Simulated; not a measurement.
Timings for C6H4ClN: HF and r²SCAN

C6H4ClN (SMILES C#Cn1cccc1Cl) has 12 atoms, and is taken here as neutral and with spin multiplicity 1. A run at the r²SCAN-D4/def2-SVP level (136 basis functions) took 1.6 s, on 4 threads of an Arm Neoverse V1.

Neighbour distances: C–Cl 1.71 Å, C–N 1.34 to 1.37 Å, C–C 1.20 to 1.41 Å, C–H 1.05 to 1.07 Å. Single points, computed with an electronic-structure code. Each run used 4 threads of an Arm Neoverse V1.

Method     Basis                     Energy (hartree)  Wall time  Notes
r²SCAN-D4  def2-SVP (136 functions)  −745.34611        1.6 s      no search from other starts
HF         STO-3G (48 functions)     −734.93747        0.20 s

No cost ratio is given, since the runs differ in settings.

The r²SCAN-D4/def2-SVP run was launched with:
    dft run input.yaml --threads 4 --pin off --max-ram 7830MiB --events-out events.jsonl --progress --plain --runs-dir runs

Times are wall-clock times, each measured once on a shared host, where other jobs can slow it. The program was a development build of December 2026, and later builds may differ in speed. Unless noted, its times include a search for a lower state from other starts. The results hold for the settings shown, and need not be converged.
